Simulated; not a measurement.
# Al2H4O: results and run times by method

Al2H4O has 7 atoms, and is taken here as neutral and with spin multiplicity 1. A run at the CCSD(T)/def2-TZVPP level (171 basis functions) finished in 26 s, on 2 threads of an Intel Xeon Platinum 8175M (Skylake). Every run below took under a minute.

Neighbour distances: Al–Al 2.53 Å, Al–O 1.70 Å, Al–H 1.58 to 1.70 Å, O–H 0.95 Å. Single points, computed with an electronic-structure code. Settings: def2-TZVPP (171 functions). Each one ran with 2 threads of an Intel Xeon Platinum 8175M (Skylake).

| Method | Energy (hartree) | Correlation energy (hartree) | HOMO–LUMO gap (eV) | Wall time | Notes |
| --- | --- | --- | --- | --- | --- |
| PBE-D4 | −562.18269 | – | – | 2.8 s |  |
| r²SCAN-D4 | −562.44526 | – | – | 5.5 s |  |
| B3LYP-D4 | −562.59874 | – | – | 4.2 s |  |
| PBE0-D4 | −562.22794 | – | 4.01 | 4.2 s |  |
| ωB97M-V | −562.47167 | – | – | 11 s |  |
| CCSD(T) | −561.53504 | −0.45606 | – | 26 s | 11 frozen orbitals |

At the same numerical settings on the same kind of machine, r²SCAN-D4 took about 2.0 times as long as PBE-D4, ωB97M-V about 3.7 times and CCSD(T) about 9.1 times.

The CCSD(T) run was launched with `dft run in.yaml --threads 2 --pin off --events-out ev --progress --plain --max-ram 4352MiB`.

Each time is the wall time of a single run on a shared host, where other jobs can slow it. The times of the program are those of a development build of December 2026. Unless noted, its times include a search for a lower state from other starts. The results hold for the settings shown, and need not be converged.
